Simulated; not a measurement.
# How long does HSE06 take for Ga49O71?

The system is a supercell of composition Ga49O71 with a charge of +3 per cell. A run at the HSE06 level (120 atoms, 1×1×1 shifted k mesh) needed 54 s, on one NVIDIA GB200 GPU and 8 threads of an Arm Neoverse V2. Every run below took under a minute.

Cell: 120 atoms, edges of 12.277, 9.142 and 11.621 Å, angles of 90°, 103.7° and 90°, 10.56 Å³ per atom. Single point with forces, populations and analysis of states, run with an electronic-structure code. Settings: plane waves to 420 eV with PAW; a 1×1×1 shifted k mesh; no spin polarisation; symmetry off. HSE06 took 54 s on one NVIDIA GB200 GPU and 8 threads of an Arm Neoverse V2. Result: gap 4.29 eV, largest force 0.263 eV/Å.

Starting cell: 120 atoms, edges of 12.277, 9.142 and 11.621 Å, angles of 90°, 103.7° and 90°, 10.56 Å³ per atom. Its atoms' positions may differ from those above. Relaxation of the atoms, run with an electronic-structure code. Further output: populations. Settings: plane waves to 420 eV with PAW; a 1×1×1 shifted k mesh; no spin polarisation; symmetry off. PBEsol took 23 s on one NVIDIA GB200 GPU and 8 threads of an Arm Neoverse V2. Result: gap 2.87 eV.

The HSE06 run was launched with `dft run in.yaml --threads 8 --pin off --max-ram 118750MiB --runs-dir r --events-out ev --progress --plain --backend cuda --devices 0, --max-vram 170GiB`.

Each time is the wall time of a single run on a host shared with other jobs, which makes it rough. Other jobs may have used the GPU too. The times of the program are those of a development build of December 2026. Gaps lie between the cell's highest filled and lowest empty level on the k mesh. The results hold for the settings shown, and need not be converged.
